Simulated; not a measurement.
# How long does r²SCAN take for Si2H3OF?

Si2H3OF (SMILES O=[SiH-](F)[SiH2+]) has 7 atoms, and is taken here as neutral and with spin multiplicity 1. A run at the r²SCAN-D4/def2-SVP level (79 basis functions) needed 1.4 s, on 2 threads of an Arm Neoverse V2.

Neighbour distances: Si–Si 2.39 Å, Si–F 1.62 Å, Si–O 1.52 Å, Si–H 1.45 to 1.48 Å. Single points, run with an electronic-structure code. Each one ran with 2 threads of an Arm Neoverse V2.
- r²SCAN-D4 (def2-SVP, 79 functions; no search from other starts): 1.4 s; energy −755.39499 hartree
- HF (STO-3G, 31 functions): 0.17 s; energy −744.66984 hartree

No cost ratio is given, since the runs differ in settings.

The r²SCAN-D4/def2-SVP run was launched with `dft run input.yaml --threads 2 --pin off --max-ram 4350MiB --events-out events.jsonl --progress --plain --runs-dir runs`.

Times are wall-clock times, each measured once on a shared host, where other jobs can slow it. The times of the program are those of a development build of December 2026. Unless noted, its times include a search for a lower state from other starts. Results belong to these settings; their convergence is not shown here.
